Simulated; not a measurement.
# AlP: results and run times by method

The system is a crystal of composition AlP. A run at the r²SCAN level (8 atoms, 4×4×8 k mesh) needed 17 s, on 4 threads of an Arm Neoverse V2, building on an earlier run. Every run below took under a minute.

Cell: 8 atoms, space group P4_2/mnm, edges of 6.690, 6.690 and 3.912 Å, angles of 90°, 21.89 Å³ per atom. Single points, computed with an electronic-structure code. Settings: no spin polarisation. Each one ran with 4 threads of an Arm Neoverse V2.

| Method | Basis | k mesh | Gap (eV) | Pressure (GPa) | Largest force (eV/Å) | Wall time | Notes |
| --- | --- | --- | --- | --- | --- | --- | --- |
| PBE | PAW, 420 eV | 4×4×4 | 1.79 | 0.0 | 0.005 | 1.5 s | also forces and stress |
| r²SCAN | PAW, 500 eV | 4×4×8 | 2.18 | – | – | 17 s | started from an earlier run; also bands on a path |

No ratio is drawn from the two times, since the runs differ in settings.

The r²SCAN run was launched with `dft run input.yaml --threads 4 --pin off --max-ram 8192MiB --backend cpu --events-out ev --progress --plain --runs-dir out`.

Times are wall-clock times, each measured once on a shared host, where other jobs can slow it. The program was a development build of December 2026, and later builds may differ in speed. Gaps are read on the k mesh, which can miss the band edges. Results belong to these settings; their convergence is not shown here.
